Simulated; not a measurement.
CH3ClGaNO at 11 levels of theory: results, times and hardware

CH3ClGaNO (SMILES C=[N][Ga]([OH])[Cl]) has 8 atoms, and is taken here as neutral and with spin multiplicity 1. A run at the CCSD(T)/def2-TZVPP level (225 basis functions) needed 43 s, on 4 threads of an AMD EPYC 9R45 (Zen 5). Every run below took under a minute.

Neighbour distances include: Ga–Cl 2.13 Å, Ga–O 1.78 Å, Ga–N 1.86 Å, C–N 1.26 Å. Single points, run with an electronic-structure code. Hardware for each run: 4 threads of an AMD EPYC 9R45 (Zen 5).

Method      Basis                       Energy (hartree)  Correlation energy (hartree)  HOMO–LUMO gap (eV)  Dipole (D)  Wall time  Notes
LDA         def2-TZVPP (225 functions)  −2549.23851       –                             3.21                –           0.55 s
revPBE-D4   def2-TZVPP (225 functions)  −2554.83902       –                             3.42                –           0.80 s
B97M-V      def2-TZVPP (225 functions)  −2554.57690       –                             3.98                –           3.0 s
r²SCAN-D4   def2-TZVPP (225 functions)  −2554.97045       –                             3.82                1.89        1.6 s      also forces
HSE06-D4    def2-TZVPP (225 functions)  −2554.49086       –                             4.95                –           1.4 s
PBE0-D4     def2-TZVPP (225 functions)  −2554.50727       –                             5.74                –           1.2 s
r²SCAN0-D4  def2-TZVPP (225 functions)  −2554.91440       –                             6.03                –           1.8 s
PBE-QIDH    def2-TZVPP (225 functions)  −2554.05971       –                             –                   –           2.0 s      17 frozen orbitals
MP2         def2-QZVPP (420 functions)  −2553.21742       −1.31533                      –                   –           7.5 s      17 frozen orbitals
RPA@PBE     def2-TZVPP (225 functions)  −2553.32902       −1.56656                      –                   –           2.2 s      17 frozen orbitals
CCSD(T)     def2-TZVPP (225 functions)  −2552.91085       −1.06974                      –                   –           43 s       17 frozen orbitals

On like hardware and at like settings, PBE-QIDH/def2-TZVPP took about 0.68 times as long as B97M-V/def2-TZVPP, RPA@PBE/def2-TZVPP about 0.75 times and CCSD(T)/def2-TZVPP about 14 times. A ratio under one can come from fewer iterations or a quieter host. No ratio to B97M-V/def2-TZVPP is drawn for MP2/def2-QZVPP, since the runs differ in settings.

The CCSD(T)/def2-TZVPP run was launched with:
    dft run in.yaml --threads 4 --pin off --events-out ev --progress --plain --max-ram 10444MiB

Times are wall-clock times, each measured once on a shared host, where other jobs can slow it. The times of the program are those of a development build of December 2026. Unless noted, its times include a search for a lower state from other starts. The results hold for the settings shown, and need not be converged.
